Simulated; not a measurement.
# Si2NO at 3 levels of theory: results, times and hardware

Si2NO (SMILES [O-][Si]1=[Si]=N1) has 4 atoms, and is taken here with a charge of −1 and with spin multiplicity 1. A run at the CCSD(T)/def2-SVPD level (91 basis functions) needed 9.0 s, on 1 thread of an Intel Xeon at 2.5 GHz (Skylake/Cascade Lake). Every run below took under a minute.

Neighbour distances: Si–Si 2.26 Å, Si–O 1.57 Å, Si–N 1.73 to 1.74 Å. Single points, computed with an electronic-structure code. Each run used 1 thread of an Intel Xeon at 2.5 GHz (Skylake/Cascade Lake).

| Method | Basis | Energy (hartree) | Correlation energy (hartree) | Wall time | Notes |
| --- | --- | --- | --- | --- | --- |
| MP2 | def2-TZVPPD (173 functions) | −707.92668 | −0.66937 | 13 s | 12 frozen orbitals |
| CCSD(T) | def2-SVPD (91 functions) | −707.49420 | −0.59990 | 9.0 s | 12 frozen orbitals |

No ratio is drawn from the two times, since the runs differ in settings.

Another geometry was used too. Neighbour distances: Si–Si 2.22 Å, Si–O 1.55 Å, Si–N 1.75 Å. Single point, computed with an electronic-structure code. Settings: def2-SVPD (91 functions); no search from other starts. r²SCAN-D4 took 3.3 s on 1 thread of an Intel Xeon at 2.5 GHz (Skylake/Cascade Lake). Result: energy −708.61227 hartree, HOMO–LUMO gap 1.78 eV.

The highest filled level lies above zero in at least one run, where the extra charge is then held only by the finite basis.

The CCSD(T)/def2-SVPD run was launched with `dft run input.yaml --threads 1 --pin off --max-ram 2610MiB --events-out events.jsonl --progress --plain --runs-dir runs`.

Each time is the wall time of a single run on a shared host, where other jobs can slow it. The program was a development build of December 2026, and later builds may differ in speed. Unless noted, its times include a search for a lower state from other starts. Results belong to these settings; their convergence is not shown here.
